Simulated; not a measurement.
What PBE and CCSD(T) cost for TiNHF2

TiNHF2 has 5 atoms, and is taken here as neutral and with spin multiplicity 1. A run at the CCSD(T)/def2-TZVPP level (171 basis functions) needed 28 s, on 8 threads of a virtual AMD Turin. Every run below took under a minute.

Neighbour distances: Ti–F 1.79 Å, Ti–N 1.66 Å, N–H 1.01 Å. The geometry need not be a minimum. Single points, computed with an electronic-structure code. Each run used 8 threads of a virtual AMD Turin.

Method     Basis                       Energy (hartree)  Correlation energy (hartree)  HOMO–LUMO gap (eV)  Wall time  Notes
LDA        def2-TZVPP (171 functions)  −1101.03810       –                             –                   1.3 s
PBE-D4     def2-TZVPP (171 functions)  −1104.31342       –                             –                   1.8 s
B97M-V     def2-TZVPP (171 functions)  −1104.46630       –                             –                   2.9 s
r²SCAN-D4  def2-TZVPP (171 functions)  −1104.63324       –                             –                   2.2 s
B3LYP-D4   def2-TZVPP (171 functions)  −1104.78625       –                             –                   2.1 s
PBE0-D4    def2-TZVPP (171 functions)  −1104.30451       –                             4.78                2.1 s
ωB97M-V    def2-TZVPP (171 functions)  −1104.63125       –                             –                   4.1 s
B2PLYP     def2-TZVPP (171 functions)  −1104.46538       –                             –                   6.5 s      8 frozen orbitals
MP2        def2-QZVPP (294 functions)  −1103.82201       −1.25520                      –                   8.0 s      8 frozen orbitals
RPA@PBE    def2-TZVPP (171 functions)  −1104.16142       −1.72116                      –                   5.0 s      8 frozen orbitals
CCSD(T)    def2-TZVPP (171 functions)  −1103.73668       −1.19671                      –                   28 s       8 frozen orbitals

On like hardware and at like settings, B2PLYP/def2-TZVPP took about 2.3 times as long as B97M-V/def2-TZVPP, RPA@PBE/def2-TZVPP about 1.7 times and CCSD(T)/def2-TZVPP about 9.6 times. No ratio to B97M-V/def2-TZVPP is drawn for B3LYP-D4/def2-TZVPP or MP2/def2-QZVPP, because of different settings or possibly different loads on the hosts.

The CCSD(T)/def2-TZVPP run was launched with:
    dft run in.yaml --threads 8 --pin off --events-out ev --progress --plain --max-ram 19148MiB

Times are wall-clock times, each measured once on a host shared with other jobs, which makes it rough. The times of the program are those of a development build of December 2026. Unless noted, its times include a search for a lower state from other starts. The results hold for the settings shown, and need not be converged.
